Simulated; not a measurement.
# Timings for CH10OSi2: PBE, CCSD(T) and more

CH10OSi2 has 14 atoms, and is taken here as neutral and with spin multiplicity 1. A run at the CCSD(T)/def2-TZVPP level (286 basis functions) finished in 1.8 min, on 8 threads of an Arm Neoverse V1. Every run below took under five minutes.

Neighbour distances include: Si–Si 2.34 Å, Si–O 1.66 Å, Si–H 1.49 Å, O–H 0.96 Å. No bond of normal length joins Si2H6O and CH4, which come within 2.74 Å. The geometry need not be a minimum. Single points, computed with an electronic-structure code. Hardware for each run: 8 threads of an Arm Neoverse V1.

| Method | Basis | Energy (hartree) | Correlation energy (hartree) | HOMO–LUMO gap (eV) | Wall time | Notes |
| --- | --- | --- | --- | --- | --- | --- |
| LDA | def2-TZVPP (286 functions) | −695.10348 | – | – | 0.85 s |  |
| PBE-D4 | def2-TZVPP (286 functions) | −697.97970 | – | – | 1.4 s |  |
| B97M-V | def2-TZVPP (286 functions) | −698.26146 | – | – | 6.0 s |  |
| r²SCAN-D4 | def2-TZVPP (286 functions) | −698.31066 | – | – | 2.6 s |  |
| HF | STO-3G (38 functions) | −688.27202 | – | – | 0.10 s |  |
| B3LYP-D4 | def2-TZVPP (286 functions) | −698.50327 | – | – | 1.6 s |  |
| PBE0-D4 | def2-TZVPP (286 functions) | −698.05304 | – | 7.75 | 1.9 s |  |
| ωB97M-V | def2-TZVPP (286 functions) | −698.31109 | – | – | 5.0 s |  |
| B2PLYP | def2-TZVPP (286 functions) | −698.09226 | – | – | 3.4 s | 12 frozen orbitals |
| MP2 | def2-QZVPP (554 functions) | −697.30177 | −0.74940 | – | 14 s | 12 frozen orbitals |
| RPA@PBE | def2-TZVPP (286 functions) | −697.72311 | −1.25081 | – | 3.4 s | 12 frozen orbitals |
| CCSD(T) | def2-TZVPP (286 functions) | −697.31598 | −0.78791 | – | 1.8 min | 12 frozen orbitals |

On like hardware and at like settings, B2PLYP/def2-TZVPP took about 2.5 times as long as PBE-D4/def2-TZVPP, RPA@PBE/def2-TZVPP about 2.5 times and CCSD(T)/def2-TZVPP about 81 times. No ratio to PBE-D4/def2-TZVPP is drawn for MP2/def2-QZVPP, since the runs differ in settings.

The CCSD(T)/def2-TZVPP run was launched with `dft run in.yaml --threads 8 --pin off --events-out ev --progress --plain --max-ram 19148MiB`.

Each time is the wall time of a single run on a shared host, where other jobs can slow it. The program was a development build of December 2026, and later builds may differ in speed. Unless noted, its times include a search for a lower state from other starts. The results hold for the settings shown, and need not be converged.
